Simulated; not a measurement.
# What PBE and HSE06 cost for ZnSi40C2H28O8

The system is a slab of composition ZnSi40C2H28O8. A run at the HSE06-D3(BJ) level (79 atoms, 1×1×1 k mesh) finished in 34 s, on one NVIDIA H100 GPU and 4 threads of an AMD EPYC 7R13 (Zen 3).

Cell: 79 atoms, edges of 10.862, 10.862 and 24.070 Å, angles of 90°. Single points, run with an electronic-structure code. Settings: a 1×1×1 k mesh; no spin polarisation. Hardware for each run: one NVIDIA H100 GPU and 4 threads of an AMD EPYC 7R13 (Zen 3).
- LDA (plane waves to 420 eV with PAW; also forces): 15 s; gap 1.16 eV, largest force 0.680 eV/Å
- PBE (plane waves to 420 eV with PAW; also forces): 11 s; gap 1.29 eV, largest force 0.292 eV/Å
- r²SCAN (plane waves to 500 eV with PAW; also forces): 16 s; gap 1.54 eV, largest force 0.485 eV/Å
- HSE06-D3(BJ) (plane waves to 420 eV with PAW): 34 s; gap 2.03 eV

No ratio to PBE is drawn for r²SCAN or HSE06-D3(BJ), since the runs differ in settings. From PBE to HSE06-D3(BJ) the gap goes from 1.29 to 2.03 eV.

Each time is the wall time of a single run on a shared host, where other jobs can slow it. Other jobs may have used the GPU too. The times of the program are those of a development build of December 2026. Gaps lie between the cell's highest filled and lowest empty level on the k mesh. The results hold for the settings shown, and need not be converged.
